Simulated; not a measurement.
# What HF and r²SCAN cost for Si3H5F

Si3H5F has 9 atoms, and is taken here as neutral and with spin multiplicity 1. A run at the r²SCAN-D4/def2-SVP level (93 basis functions) took 4.8 s, on 1 thread of an Intel Xeon at 2.5 GHz (Skylake/Cascade Lake).

Neighbour distances: Si–Si 2.27 to 2.28 Å, Si–F 1.64 Å, Si–H 1.48 to 1.49 Å. Single points, run with an electronic-structure code. Each run used 1 thread of an Intel Xeon at 2.5 GHz (Skylake/Cascade Lake).
- r²SCAN-D4 (def2-SVP, 93 functions; no search from other starts): 4.8 s; energy −970.79309 hartree
- HF (STO-3G, 37 functions): 0.49 s; energy −957.61420 hartree

No cost ratio is given, since the runs differ in settings.

The r²SCAN-D4/def2-SVP run was launched with `dft run input.yaml --threads 1 --pin off --max-ram 2610MiB --events-out events.jsonl --progress --plain --runs-dir runs`.

Each time is the wall time of a single run on a host shared with other jobs, which makes it rough. The program was a development build of December 2026, and later builds may differ in speed. Unless noted, its times include a search for a lower state from other starts. Results belong to these settings; their convergence is not shown here.
